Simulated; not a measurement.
The cost of calculations on C3H2S

C3H2S has 6 atoms, and is taken here as neutral and with spin multiplicity 1. A run at the CCSD(T)/def2-TZVPP level (163 basis functions) took 28 s, on 2 threads of an Arm Neoverse V1. Every run below took under a minute.

Neighbour distances: C–S 1.88 to 1.93 Å, C–C 1.32 Å, C–H 1.08 Å. Single points, run with an electronic-structure code. Each run used 2 threads of an Arm Neoverse V1.

Method      Basis                        Energy (hartree)  Correlation energy (hartree)  HOMO–LUMO gap (eV)  Dipole (D)  Wall time  Notes
LDA         def2-TZVPP (163 functions)   −511.13895        –                             2.32                –           0.96 s
revPBE-D4   def2-TZVPP (163 functions)   −513.49208        –                             2.43                –           1.6 s
B97M-V      def2-TZVPP (163 functions)   −513.47532        –                             2.97                –           7.0 s
r²SCAN-D4   def2-TZVPP (163 functions)   −513.47372        –                             2.80                0.34        4.1 s      also forces
HF          aug-cc-pVDZ (114 functions)  −512.09259        –                             –                   0.61        1.6 s      also forces
HSE06-D4    def2-TZVPP (163 functions)   −513.27737        –                             3.86                –           2.5 s
PBE0-D4     def2-TZVPP (163 functions)   −513.29116        –                             4.65                –           2.3 s
r²SCAN0-D4  def2-TZVPP (163 functions)   −513.44923        –                             4.89                –           4.0 s
PBE-QIDH    def2-TZVPP (163 functions)   −513.17621        –                             –                   –           4.2 s      8 frozen orbitals
MP2         def2-QZVPP (301 functions)   −512.84196        −0.69222                      –                   –           14 s       8 frozen orbitals
RPA@PBE     def2-TZVPP (163 functions)   −513.11778        −1.02465                      –                   –           3.1 s      8 frozen orbitals
CCSD(T)     def2-TZVPP (163 functions)   −512.83385        −0.70064                      –                   –           28 s       8 frozen orbitals

At the same numerical settings on the same kind of machine, PBE-QIDH/def2-TZVPP took about 2.6 times as long as revPBE-D4/def2-TZVPP, RPA@PBE/def2-TZVPP about 1.9 times and CCSD(T)/def2-TZVPP about 17 times. No ratio to revPBE-D4/def2-TZVPP is drawn for r²SCAN-D4/def2-TZVPP or MP2/def2-QZVPP, since the runs differ in settings.

The CCSD(T)/def2-TZVPP run was launched with:
    dft run in.yaml --threads 2 --pin off --events-out ev --progress --plain --max-ram 4352MiB

Times are wall-clock times, each measured once on a host shared with other jobs, which makes it rough. The program was a development build of December 2026, and later builds may differ in speed. Unless noted, its times include a search for a lower state from other starts. The results hold for the settings shown, and need not be converged.
